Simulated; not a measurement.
# How long does r²SCAN take for ULa6O12?

The system is a crystal of composition ULa6O12. A run at the r²SCAN level (19 atoms, 4×4×4 k mesh) finished in 3.7 min, on 1 thread of an Arm Neoverse V2.

Starting cell: 19 atoms, space group R-3, edges of 6.899 Å, angles of 98.7°, 16.62 Å³ per atom. Relaxation of the atoms, computed with an electronic-structure code. Further output: populations, fields on a grid and field gradients. Settings: plane waves to 420 eV with PAW; a 4×4×4 k mesh; no spin polarisation. PBE took 4.9 min on 1 thread of an Arm Neoverse V2. Result: gap 2.00 eV.

Cell: 19 atoms, space group R-3, edges of 6.899 Å, angles of 98.7°, 16.62 Å³ per atom. Single point with forces, stress, populations, fields on a grid and field gradients, computed with an electronic-structure code. Settings: plane waves to 500 eV with PAW; a 4×4×4 k mesh; no spin polarisation. r²SCAN took 3.7 min on 1 thread of an Arm Neoverse V2. Result: gap 2.17 eV, pressure 0.3 GPa, largest force 0.171 eV/Å.

The r²SCAN run was launched with `dft run input.yaml --threads 1 --pin off --max-ram 3072MiB --backend cpu --events-out ev --progress --plain --runs-dir out`.

Times are wall-clock times, each measured once on a host shared with other jobs, which makes it rough. The times of the program are those of a development build of December 2026. Gaps are read on the k mesh, which can miss the band edges. Results belong to these settings; their convergence is not shown here.
